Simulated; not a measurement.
# LiHf31O63: results and run times by method

The system is a supercell of composition LiHf31O63 with a charge of +1 per cell. A run at the r²SCAN level (95 atoms, 1×1×1 k mesh) needed 9.6 s, on one NVIDIA H100 GPU and 4 threads of an AMD EPYC 7R13 (Zen 3). Every run below took under ten seconds.

Cell: 95 atoms, edges of 10.323, 10.425 and 10.705 Å, angles of 90°, 99.7° and 90°, 11.96 Å³ per atom. Single points with forces, computed with an electronic-structure code. Settings: a 1×1×1 k mesh; no spin polarisation. Hardware for each run: one NVIDIA H100 GPU and 4 threads of an AMD EPYC 7R13 (Zen 3).

| Method | Basis | Gap (eV) | Largest force (eV/Å) | Wall time | Notes |
| --- | --- | --- | --- | --- | --- |
| PBE | PAW (an earlier set), 420 eV | 0.07 | 0.022 | 4.5 s | started from an earlier run |
| r²SCAN | PAW (an earlier set), 500 eV | 0.08 | 0.238 | 9.6 s |  |

No ratio is drawn from the two times, since the runs differ in settings.

Each time is the wall time of a single run on a shared host, where other jobs can slow it. Other jobs may have used the GPU too. The times of the program are those of a development build of December 2026. Gaps lie between the cell's highest filled and lowest empty level on the k mesh. The results hold for the settings shown, and need not be converged.
